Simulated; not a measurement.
What r²SCAN and PBE0 cost for GeNH3OClF

GeNH3OClF (SMILES [NH2][Ge]([OH])([F])[Cl]) has 8 atoms, and is taken here as neutral and with spin multiplicity 3, which need not be its ground state. A run at the PBE0/def2-TZVPD level (244 basis functions) took 2.2 min, on 1 thread of an AMD EPYC (Zen 3). Every run below took under five minutes.

Neighbour distances include: Ge–Cl 2.16 Å, Ge–F 1.74 Å, Ge–O 1.77 Å, Ge–N 1.83 Å. Single point, computed with an electronic-structure code. Settings: def2-TZVPD (244 functions); unrestricted. PBE0 took 2.2 min on 1 thread of an AMD EPYC (Zen 3). Result: energy −2768.22219 hartree.

Another geometry was used too. Neighbour distances include: Ge–Cl 2.08 Å, Ge–F 1.75 Å, Ge–O 1.72 Å, Ge–N 1.81 Å. Single point, run with an electronic-structure code. Settings: def2-SVP (107 functions); unrestricted; no search from other starts. r²SCAN-D4 took 16 s on 1 thread of an AMD EPYC (Zen 3). Result: energy −2768.00189 hartree.

The PBE0/def2-TZVPD run was launched with:
    dft run input.yaml --threads 1 --pin off --max-ram 2610MiB --events-out events.jsonl --progress --plain --runs-dir runs

Times are wall-clock times, each measured once on a host shared with other jobs, which makes it rough. The program was a development build of December 2026, and later builds may differ in speed. Unless noted, its times include a search for a lower state from other starts. Results belong to these settings; their convergence is not shown here.
